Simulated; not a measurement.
How long does PBE0 take for C12H6N4S4?

C12H6N4S4 (SMILES c1csc(-c2cnc(-c3cnc(-c4cncs4)s3)s2)n1) has 26 atoms, and is taken here as neutral and with spin multiplicity 3, which need not be its ground state. A run at the PBE0-D4/def2-TZVP level (680 basis functions) needed 21 s, on one NVIDIA H100 GPU and 2 threads of an AMD EPYC 7R13 (Zen 3). Every run below took under a minute.

Neighbour distances: C–S 1.73 to 1.77 Å, C–N 1.31 to 1.36 Å, C–C 1.38 to 1.45 Å, C–H 1.10 Å. Single points, computed with an electronic-structure code. Settings: def2-TZVP (680 functions); unrestricted; no search from other starts; density fitting. Each one ran with one NVIDIA H100 GPU and 2 threads of an AMD EPYC 7R13 (Zen 3).

Method   Energy (hartree)  Wall time  Notes
PBE-D4   −2271.47749       11 s       started from an earlier run
PBE0-D4  −2271.58778       21 s

No cost ratio is given, since the runs differ in settings.

The PBE0-D4 run was launched with:
    dft run in.yaml --threads 2 --pin off --events-out ev --progress --plain --max-ram 32768MiB --backend cuda --devices 0, --max-vram 18GiB

Times are wall-clock times, each measured once on a host shared with other jobs, which makes it rough. Other jobs may have used the GPU too. The program was a development build of December 2026, and later builds may differ in speed. Results belong to these settings; their convergence is not shown here.
